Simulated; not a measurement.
The cost of calculations on C39H18N2S12

C39H18N2S12 (SMILES CN(C)c1cc2sc(-c3cc4sc(-c5cc6sc(-c7cc8sc(-c9cc%10sc(-c%11cc%12sc(C#N)cc%12s%11)cc%10s9)cc8s7)cc6s5)cc4s3)cc2s1) has 71 atoms, and is taken here as neutral and with spin multiplicity 1. A run at the PBE0-DH/6-31G level (561 basis functions) finished in 99 s, on one NVIDIA H100 GPU and 5 threads of an AMD EPYC 7R13 (Zen 3). Every run below took under five minutes.

Neighbour distances: C–S 1.74 to 1.78 Å, C–N 1.18 to 1.45 Å, C–C 1.40 to 1.44 Å, C–H 1.09 to 1.12 Å. Single points, computed with an electronic-structure code. Settings: no search from other starts.

Method     Basis                     Energy (hartree)  HOMO–LUMO gap (eV)  Dipole (D)  Wall time  Hardware                                            Notes
PBE-D4     def2-SVP (880 functions)  −6378.31436       1.06                16.16       12 s       1 × NVIDIA H100 + 5 threads, AMD EPYC 7R13 (Zen 3)  density fitting; started from an earlier run; also forces
revPBE-D4  def2-SVP (880 functions)  −6381.29248       1.07                –           11 s       1 × NVIDIA H100 + 4 threads, AMD EPYC 7R13 (Zen 3)  density fitting; started from an earlier run
r²SCAN-D4  def2-SVP (880 functions)  −6380.98272       1.15                16.52       12 s       1 × NVIDIA H100 + 5 threads, AMD EPYC 7R13 (Zen 3)  density fitting; started from an earlier run; also forces
HF         STO-3G (331 functions)    −6294.92325       6.96                –           8.5 s      1 × NVIDIA H100 + 4 threads, AMD EPYC 7R13 (Zen 3)
B3LYP-D4   def2-SVP (880 functions)  −6382.47982       1.94                –           14 s       1 × NVIDIA H100 + 4 threads, AMD EPYC 7R13 (Zen 3)  density fitting; started from an earlier run
PBE0-D4    def2-SVP (880 functions)  −6378.74315       2.18                –           13 s       1 × NVIDIA H100 + 5 threads, AMD EPYC 7R13 (Zen 3)  density fitting; started from an earlier run
PBE0-DH    6-31G (561 functions)     −6379.29640       –                   –           99 s       1 × NVIDIA H100 + 5 threads, AMD EPYC 7R13 (Zen 3)  101 frozen orbitals; unrestricted; density fitting; also forces

No ratio to PBE-D4/def2-SVP is drawn for the higher levels, because of different hardware or settings or a start from an earlier run. ⟨S²⟩ of the unrestricted determinant reaches 0.21, against 0.00 for a pure spin state.

The PBE0-DH/6-31G run was launched with:
    dft run in.yaml --threads 5 --pin off --events-out ev --progress --plain --max-ram 66560MiB --backend cuda --devices 0, --max-vram 37GiB

Times are wall-clock times, each measured once on a host shared with other jobs, which makes it rough. Other jobs may have used the GPU too. The times of the program are those of a development build of December 2026. The results hold for the settings shown, and need not be converged.
